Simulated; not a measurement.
# What PBE and r²SCAN cost for Ba2CuTeO6

The system is a periodic cell of composition Ba2CuTeO6. A run at the r²SCAN level (20 atoms, 6×6×4 k mesh) took 95 s, on 8 threads of an Intel Xeon Platinum 8488C (Sapphire Rapids).

Cell: 20 atoms, space group P-1, edges of 5.781, 6.002 and 10.246 Å, angles of 103.4°, 92.4° and 118.8°, 14.90 Å³ per atom. Single points with forces, stress, bands on a path and populations, run with an electronic-structure code. Settings: a 6×6×4 k mesh; spin-polarised. Each run used 8 threads of an Intel Xeon Platinum 8488C (Sapphire Rapids).
- PBE+U (plane waves to 420 eV with PAW; U = 4 eV on Cu): 3.5 min; gap 0.91 eV, pressure 0.0 GPa, largest force 0.004 eV/Å, net moment 2.00 μB
- r²SCAN (plane waves to 500 eV with PAW): 95 s; gap 1.04 eV, pressure −4.5 GPa, largest force 0.555 eV/Å, net moment 2.00 μB

No ratio is drawn from the two times, since the runs differ in settings.

The r²SCAN run was launched with `dft run input.yaml --threads 8 --pin off --max-ram 22528MiB --backend cpu --events-out ev --progress --plain --runs-dir out`.

Times are wall-clock times, each measured once on a host shared with other jobs, which makes it rough. The times of the program are those of a development build of December 2026. With spin, its times can include a search for a lower state. Gaps are read on the k mesh, which can miss the band edges. Some runs may not have reached the lowest state. The results hold for the settings shown, and need not be converged.
